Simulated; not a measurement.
# C20H12F6S3: results and run times by method

C20H12F6S3 (SMILES FC(F)(F)Sc1ccc(Sc2ccc(Sc3ccc(C(F)(F)F)cc3)cc2)cc1) has 41 atoms, and is taken here as neutral and with spin multiplicity 3, which need not be its ground state. A run at the PBE0-D4/def2-TZVP level (989 basis functions) finished in 29 s, on one NVIDIA H100 GPU and 2 threads of an AMD EPYC 7R13 (Zen 3).

Neighbour distances: C–S 1.78 to 1.84 Å, C–F 1.34 to 1.36 Å, C–C 1.40 to 1.51 Å, C–H 1.10 Å. Single points, run with an electronic-structure code. Settings: unrestricted; no search from other starts; density fitting. Each one ran with one NVIDIA H100 GPU and 2 threads of an AMD EPYC 7R13 (Zen 3).

| Method | Basis | Energy (hartree) | Dipole (D) | Wall time | Notes |
| --- | --- | --- | --- | --- | --- |
| PBE-D4 | def2-TZVP (989 functions) | −2561.51515 | – | 14 s | started from an earlier run |
| PBE0-D4 | def2-TZVP (989 functions) | −2561.62912 | – | 29 s |  |
| r²SCANh-D4 | pcseg-2 (1050 functions) | −2562.65182 | 3.17 | 50 s | also forces |

No ratio to PBE-D4/def2-TZVP is drawn for PBE0-D4/def2-TZVP or r²SCANh-D4/pcseg-2, since the runs differ in settings.

The PBE0-D4/def2-TZVP run was launched with `dft run in.yaml --threads 2 --pin off --events-out ev --progress --plain --max-ram 22528MiB --backend cuda --devices 0, --max-vram 18GiB`.

Times are wall-clock times, each measured once on a host shared with other jobs, which makes it rough. Other jobs may have used the GPU too. The times of the program are those of a development build of December 2026. The results hold for the settings shown, and need not be converged.
